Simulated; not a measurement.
# AgI2 at 3 levels of theory: results, times and hardware

AgI2 has 3 atoms, and is taken here with a charge of +1 and with spin multiplicity 1. A run at the PBE0-D4/def2-TZVP level (140 basis functions) needed 4.5 s, on 4 threads of an Intel Xeon 6975P-C (Granite Rapids), building on an earlier run.

Neighbour distances: Ag–I 2.57 Å. Single points, computed with an electronic-structure code. Settings: def2-TZVP (140 functions); no search from other starts; core potential; started from an earlier run. Each run used 4 threads of an Intel Xeon 6975P-C (Granite Rapids).
- PBE-D4: 2.4 s; energy −742.12309 hartree
- r²SCAN-D4: 5.5 s; energy −742.40135 hartree
- PBE0-D4: 4.5 s; energy −742.12660 hartree, HOMO–LUMO gap 0.95 eV

No ratio to PBE-D4 is drawn for r²SCAN-D4 or PBE0-D4, because of a start from an earlier run.

The PBE0-D4 run was launched with `dft run in.yaml --threads 4 --pin off --events-out ev --progress --plain --max-ram 3916MiB`.

Each time is the wall time of a single run on a shared host, where other jobs can slow it. The times of the program are those of a development build of December 2026. The results hold for the settings shown, and need not be converged.
